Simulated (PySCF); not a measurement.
C5H11NOSi at 2 levels of theory: results, times and hardware

C5H11NOSi (SMILES NC(=O)C1CC[SiH2]C1) has 19 atoms, and is taken here as neutral and with spin multiplicity 1. An NMR calculation at the PBE0/pcSseg-1 level (198 basis functions) needed 68 s in PySCF, on 1 thread of an Arm Neoverse N1. Every run below took under five minutes.

Neighbour distances include: Si–C 1.91 Å, C–O 1.21 Å, C–N 1.35 Å, C–C 1.51 to 1.54 Å. NMR calculations with field gradients, computed with PySCF 2.14.0 (with in-house routines). Settings: density fitting. Each one ran with 1 thread of an Arm Neoverse N1.

Method  Basis                         Mean C shielding (ppm)  Mean H shielding (ppm)  HOMO–LUMO gap (eV)  Wall time  Notes
PW91    ANO-RCC-VDZP (171 functions)  129.2                   29.03                   4.96                4.0 min    also a triplet excitation
PBE0    pcSseg-1 (198 functions)      129.7                   29.23                   7.98                68 s

No cost ratio is given, since the runs differ in settings.

Each time is the wall time of a single run on a shared host, where other jobs can slow it. Results belong to these settings; their convergence is not shown here.
